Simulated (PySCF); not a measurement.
Timings for C3H7F3Si: KT3 and B97-2

C3H7F3Si (SMILES FCCC(F)(F)[SiH3]) has 14 atoms, and is taken here as neutral and with spin multiplicity 1. An NMR calculation at the B97-2/pcSseg-1 level (161 basis functions) needed 25 s in PySCF, on 1 thread of an AMD EPYC 7R43 (Zen 3). Every run below took under a minute.

Neighbour distances include: Si–C 1.95 Å, C–F 1.38 Å, C–C 1.52 Å, Si–H 1.46 Å. NMR calculations, run with PySCF 2.14.0 (with in-house routines). Settings: pcSseg-1 (161 functions); density fitting. Hardware for each run: 1 thread of an AMD EPYC 7R43 (Zen 3).

Method  Mean C shielding (ppm)  Mean H shielding (ppm)  HOMO–LUMO gap (eV)  Wall time  Notes
KT3     97.8                    27.94                   6.84                22 s       continuum solvent, dichloromethane; also field gradients
B97-2   99.0                    27.95                   8.85                25 s       continuum solvent, dimethylsulfoxide

No ratio is drawn from the two times, since the runs differ in settings.

Times are wall-clock times, each measured once on a shared host, where other jobs can slow it. Results belong to these settings; their convergence is not shown here.
